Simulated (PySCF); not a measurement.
# What mPW1PW91 and PBE0 cost for C6H10OSi2

C6H10OSi2 (SMILES O[SiH2]c1ccc([SiH3])cc1) has 19 atoms, and is taken here as neutral and with spin multiplicity 1. An NMR calculation at the PBE0/pcSseg-1 level (217 basis functions) finished in 74 s in PySCF, on 1 thread of an Arm Neoverse N1. Every run below took under five minutes.

Neighbour distances include: Si–O 1.67 Å, Si–C 1.87 to 1.88 Å, C–C 1.39 to 1.40 Å, Si–H 1.49 to 1.50 Å. NMR calculations, run with PySCF 2.14.0 (with in-house routines). Settings: pcSseg-1 (217 functions); density fitting. Each run used 1 thread of an Arm Neoverse N1.

| Method | Mean C shielding (ppm) | Mean H shielding (ppm) | HOMO–LUMO gap (eV) | Wall time | Notes |
| --- | --- | --- | --- | --- | --- |
| PBE0 | 45.2 | 25.42 | 6.41 | 74 s | continuum solvent, dimethylsulfoxide |
| mPW1PW91 | 44.7 | 25.69 | 6.40 | 73 s |  |

No cost ratio is given, since the runs differ in settings.

Each time is the wall time of a single run on a host shared with other jobs, which makes it rough. Results belong to these settings; their convergence is not shown here.
